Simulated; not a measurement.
BeGe24 at 2 levels of theory: results, times and hardware

The system is a supercell of composition BeGe24. A run at the HSE06 level (25 atoms, 1×1×1 shifted k mesh) needed 16 s, on one NVIDIA H100 GPU and 4 threads of an AMD EPYC 7R13 (Zen 3). Every run below took under a minute.

Cell: 25 atoms, edges of 8.026, 8.026 and 12.040 Å, angles of 60°, 21.94 Å³ per atom. Single point with forces, populations and analysis of states, computed with an electronic-structure code. Settings: plane waves to 420 eV with PAW; a 1×1×1 shifted k mesh; no spin polarisation; symmetry off. HSE06 took 16 s on one NVIDIA H100 GPU and 4 threads of an AMD EPYC 7R13 (Zen 3). Result: largest force 0.124 eV/Å.

At one k point in this cell, the results of HSE06 may be off.

Starting cell: 25 atoms, edges of 8.026, 8.026 and 12.040 Å, angles of 60°, 21.94 Å³ per atom. Its atoms' positions may differ from those above. Relaxation of the atoms, run with an electronic-structure code. Further output: populations. Settings: plane waves to 420 eV with PAW; a 1×1×1 shifted k mesh; no spin polarisation; symmetry off. PBEsol took 4.5 s on one NVIDIA H100 GPU and 4 threads of an AMD EPYC 7R13 (Zen 3). Result: gap 0.76 eV.

The HSE06 run was launched with:
    dft run in.yaml --threads 4 --pin off --max-ram 42750MiB --runs-dir r --events-out ev --progress --plain --backend cuda --devices 0, --max-vram 37GiB

Each time is the wall time of a single run on a shared host, where other jobs can slow it. Other jobs may have used the GPU too. The times of the program are those of a development build of December 2026. Gaps lie between the cell's highest filled and lowest empty level on the k mesh. The 1×1×1 mesh is coarse, and a denser one would cost more. The results hold for the settings shown, and need not be converged.
